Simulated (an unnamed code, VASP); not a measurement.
# Timings for RbNH2: PBEsol and r²SCAN

The system is a crystal of composition RbNH2. A relaxation of cell and atoms at the r²SCAN+rVV10 level (4 atoms, 10×10×10 k mesh) needed 23 s in the unnamed code, on 2 threads of an Arm Neoverse V2.

Starting cell: 4 atoms, space group R-3m, edges of 5.076 Å, angles of 34.3°, 9.24 Å³ per atom. Relaxation of cell and atoms, run with the unnamed code. Settings: plane waves to 500 eV with PAW; a 10×10×10 k mesh; no spin polarisation. r²SCAN+rVV10 took 23 s on 2 threads of an Arm Neoverse V2. Result: relaxed volume 9.44 Å³/atom, no gap.

Another cell: 8 atoms, space group P2_1, edges of 11.684, 4.502 and 5.727 Å, angles of 46.2°, 40.8° and 43.6°, 16.08 Å³ per atom. Single point with forces and stress, run with VASP 6.6.1. Settings: plane waves to 600 eV with PAW (H, N, Rb_sv); a 4×8×8 k mesh; no spin polarisation; PBEsol. Result: gap 1.76 eV, pressure 0.0 GPa, largest force 0.044 eV/Å.

The r²SCAN+rVV10 run was launched with `dft run input.yaml --threads 2 --pin off --max-ram 2211MiB --backend cpu --events-out ev --progress --plain --runs-dir out`.

Times are wall-clock times, each measured once on a host shared with other jobs, which makes it rough. The times of the unnamed code are those of a development build of December 2026. Gaps are read on the k mesh, which can miss the band edges. Results belong to these settings; their convergence is not shown here.
